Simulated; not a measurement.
The cost of calculations on C4H2BrF2N

C4H2BrF2N (SMILES N#CC(=CBr)C(F)F) has 10 atoms, and is taken here as neutral and with spin multiplicity 3, which need not be its ground state. A run at the PBE0/def2-SVPD level (203 basis functions) took 15 s, on 4 threads of an Arm Neoverse N1. Every run below took under a minute.

Neighbour distances include: C–Br 1.87 Å, C–F 1.35 to 1.36 Å, C–N 1.16 Å, C–C 1.35 to 1.52 Å. Single point, run with an electronic-structure code. Settings: def2-SVPD (203 functions); unrestricted. PBE0 took 15 s on 4 threads of an Arm Neoverse N1. Result: energy −2980.72699 hartree.

Another geometry was used too. Neighbour distances include: C–Br 1.86 Å, C–F 1.35 Å, C–N 1.15 Å, C–C 1.34 to 1.51 Å. Single point, run with an electronic-structure code. Settings: def2-SVP (140 functions); unrestricted; no search from other starts. r²SCAN-D4 took 6.9 s on 4 threads of an Arm Neoverse N1. Result: energy −2981.22376 hartree.

The PBE0/def2-SVPD run was launched with:
    dft run input.yaml --threads 4 --pin off --max-ram 7830MiB --events-out events.jsonl --progress --plain --runs-dir runs

Times are wall-clock times, each measured once on a host shared with other jobs, which makes it rough. The times of the program are those of a development build of December 2026. Unless noted, its times include a search for a lower state from other starts. Results belong to these settings; their convergence is not shown here.
